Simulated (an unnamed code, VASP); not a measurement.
# Rb2TeO3: results and run times by method

The system is a crystal of composition Rb2TeO3. A relaxation of cell and atoms at the r²SCAN+rVV10 level (6 atoms, 12×12×2 k mesh) needed 94 min in VASP, with 1 MPI rank on an AMD EPYC (Zen 5).

Starting cell: 6 atoms, space group P-3m1, edges of 3.597, 3.597 and 10.235 Å, angles of 90°, 90° and 120°, 19.12 Å³ per atom. Relaxation of cell and atoms, computed with VASP 6.6.1. Settings: plane waves to 660 eV with PAW (O, Rb_sv, Te); a 12×12×2 k mesh; no spin polarisation. r²SCAN+rVV10 took 94 min with 1 MPI rank on an AMD EPYC (Zen 5). Result: relaxed volume 19.02 Å³/atom, no gap.

The time of r²SCAN+rVV10 includes a first relaxation with PBE, which took 16 min.

Starting cell: 6 atoms, space group P-3m1, edges of 4.026, 4.026 and 9.990 Å, angles of 90°, 90° and 120°, 23.37 Å³ per atom. Relaxation of cell and atoms, run with the unnamed code. Further output: fields on a grid. Settings: plane waves to 420 eV with PAW; a 6×6×2 k mesh; no spin polarisation; PBEsol. Result: relaxed volume 19.13 Å³/atom, no gap.

Each step of the r²SCAN+rVV10 run was launched with `mpirun -np 1 vasp_std > vasp.out`.

Times are wall-clock times, each measured once on a shared host, where other jobs can slow it. The unnamed code was a development build of December 2026. The results hold for the settings shown, and need not be converged.
